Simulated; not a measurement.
# The cost of calculations on TaP3

The system is a crystal of composition TaP3. A run at the r²SCAN level (4 atoms, 8×10×10 k mesh) took 35 s, on 1 thread of an Intel Xeon Platinum 8375C (Ice Lake). Every run below took under five minutes.

Cell: 4 atoms, space group Amm2, edges of 4.644, 4.468 and 4.468 Å, angles of 48.9°, 90° and 90°, 17.45 Å³ per atom. Single points with forces and stress, computed with an electronic-structure code. Settings: an 8×10×10 k mesh; no spin polarisation. Each one ran with 1 thread of an Intel Xeon Platinum 8375C (Ice Lake).

| Method | Basis | Gap (eV) | Pressure (GPa) | Largest force (eV/Å) | Wall time | Notes |
| --- | --- | --- | --- | --- | --- | --- |
| PBE | PAW, 420 eV | none | 0.0 | 0.005 | 1.7 min | also bands on a path, DOS, Bader charges, populations and fields on a grid |
| r²SCAN | PAW, 500 eV | none | −1.3 | 0.304 | 35 s |  |

No cost ratio is given, since the runs differ in settings.

The r²SCAN run was launched with `dft run input.yaml --threads 1 --pin off --max-ram 2560MiB --backend cpu --events-out ev --progress --plain --runs-dir out`.

Times are wall-clock times, each measured once on a host shared with other jobs, which makes it rough. The program was a development build of December 2026, and later builds may differ in speed. Results belong to these settings; their convergence is not shown here.
